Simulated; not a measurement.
C7H9F at 2 levels of theory: results, times and hardware

C7H9F (SMILES CC1=CC=CC1(C)F) has 17 atoms, and is taken here as neutral and with spin multiplicity 3, which need not be its ground state. A run at the PBE0/def2-SVPD level (235 basis functions) finished in 11 s, on 4 threads of an Arm Neoverse V1. Every run below took under a minute.

Neighbour distances: C–F 1.40 Å, C–C 1.34 to 1.53 Å, C–H 1.09 to 1.10 Å. Single point, computed with an electronic-structure code. Settings: def2-SVPD (235 functions); unrestricted. PBE0 took 11 s on 4 threads of an Arm Neoverse V1. Result: energy −371.19756 hartree.

Another geometry was used too. Neighbour distances: C–F 1.39 Å, C–C 1.33 to 1.53 Å, C–H 1.07 to 1.09 Å. Single point, computed with an electronic-structure code. Settings: def2-SVP (157 functions); unrestricted; no search from other starts. r²SCAN-D4 took 4.5 s on 4 threads of an Arm Neoverse V1. Result: energy −371.39072 hartree.

The PBE0/def2-SVPD run was launched with:
    dft run input.yaml --threads 4 --pin off --max-ram 7830MiB --events-out events.jsonl --progress --plain --runs-dir runs

Times are wall-clock times, each measured once on a host shared with other jobs, which makes it rough. The program was a development build of December 2026, and later builds may differ in speed. Unless noted, its times include a search for a lower state from other starts. The results hold for the settings shown, and need not be converged.
